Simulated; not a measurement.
What BLYP and CCSD(T) cost for C2H6BGaO

C2H6BGaO has 11 atoms, and is taken here as neutral and with spin multiplicity 1. A run at the CCSD(T)/def2-TZVPP level (256 basis functions) needed 1.9 min, on 4 threads of an Intel Xeon Platinum 8581C (Emerald Rapids). Every run below took under five minutes.

Neighbour distances include: Ga–C 2.01 Å, Ga–B 2.06 Å, C–O 1.34 to 1.45 Å, B–C 1.50 Å. Single points, computed with an electronic-structure code. Each run used 4 threads of an Intel Xeon Platinum 8581C (Emerald Rapids).

Method        Basis                       Energy (hartree)  Correlation energy (hartree)  HOMO–LUMO gap (eV)  Dipole (D)  Wall time  Notes
BLYP-D4       def2-TZVPP (256 functions)  −2104.76130       –                             3.11                –           1.7 s
revPBE-D4     def2-TZVPP (256 functions)  −2104.57706       –                             3.21                –           1.6 s
B97M-V        def2-TZVPP (256 functions)  −2104.36484       –                             3.49                –           6.0 s
r²SCAN-D4     def2-TZVPP (256 functions)  −2104.63254       –                             3.57                0.79        3.4 s      also forces
HF            cc-pVDZ (113 functions)     −2101.90564       –                             –                   0.43        3.2 s      also forces
CAM-B3LYP-D4  def2-TZVPP (256 functions)  −2104.77720       –                             7.31                –           3.1 s
HSE06-D4      def2-TZVPP (256 functions)  −2104.27352       –                             4.30                –           2.7 s
PBE0-D4       def2-TZVPP (256 functions)  −2104.28464       –                             5.07                –           2.4 s
B2PLYP        def2-TZVPP (256 functions)  −2104.22311       –                             –                   –           4.6 s      13 frozen orbitals
MP2           def2-QZVPP (497 functions)  −2103.25146       −1.20482                      –                   –           21 s       13 frozen orbitals
RPA@PBE       def2-TZVPP (256 functions)  −2103.39505       −1.47271                      –                   –           4.6 s      13 frozen orbitals
CCSD(T)       def2-TZVPP (256 functions)  −2102.97864       −0.98022                      –                   –           1.9 min    13 frozen orbitals

With matching settings and hardware, B2PLYP/def2-TZVPP took about 2.7 times as long as BLYP-D4/def2-TZVPP, RPA@PBE/def2-TZVPP about 2.7 times and CCSD(T)/def2-TZVPP about 66 times. No ratio to BLYP-D4/def2-TZVPP is drawn for r²SCAN-D4/def2-TZVPP or MP2/def2-QZVPP, since the runs differ in settings.

The CCSD(T)/def2-TZVPP run was launched with:
    dft run in.yaml --threads 4 --pin off --events-out ev --progress --plain --max-ram 10444MiB

Each time is the wall time of a single run on a host shared with other jobs, which makes it rough. The times of the program are those of a development build of December 2026. Unless noted, its times include a search for a lower state from other starts. The results hold for the settings shown, and need not be converged.
